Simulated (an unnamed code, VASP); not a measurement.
# PBEsol and r²SCAN for Na2HgI4

The system is a crystal of composition Na2HgI4. A relaxation of cell and atoms at the r²SCAN+rVV10 level (7 atoms, 4×4×4 k mesh) finished in 2.6 min in the unnamed code, on 4 threads of an Arm Neoverse V1.

Starting cell: 7 atoms, space group P-42m, edges of 7.627, 7.627 and 5.083 Å, angles of 90°, 42.25 Å³ per atom. Relaxation of cell and atoms, computed with the unnamed code. Settings: plane waves to 500 eV with PAW; a 4×4×4 k mesh; no spin polarisation. r²SCAN+rVV10 took 2.6 min on 4 threads of an Arm Neoverse V1. Result: relaxed volume 40.08 Å³/atom, gap 2.00 eV.

The cell is the same as at the start above. Single point with forces and stress, run with VASP 6.6.1. Settings: plane waves to 500 eV with PAW (Hg, I, Na_pv); a 4×4×4 k mesh; no spin polarisation; PBEsol. Result: gap 1.98 eV, pressure 0.1 GPa, largest force 0.019 eV/Å.

The r²SCAN+rVV10 run was launched with `dft run input.yaml --threads 4 --pin off --max-ram 4608MiB --backend cpu --events-out ev --progress --plain --runs-dir out`.

Each time is the wall time of a single run on a host shared with other jobs, which makes it rough. The unnamed code was a development build of December 2026, and later builds may differ in speed. Gaps are read on the k mesh, which can miss the band edges. The results hold for the settings shown, and need not be converged.
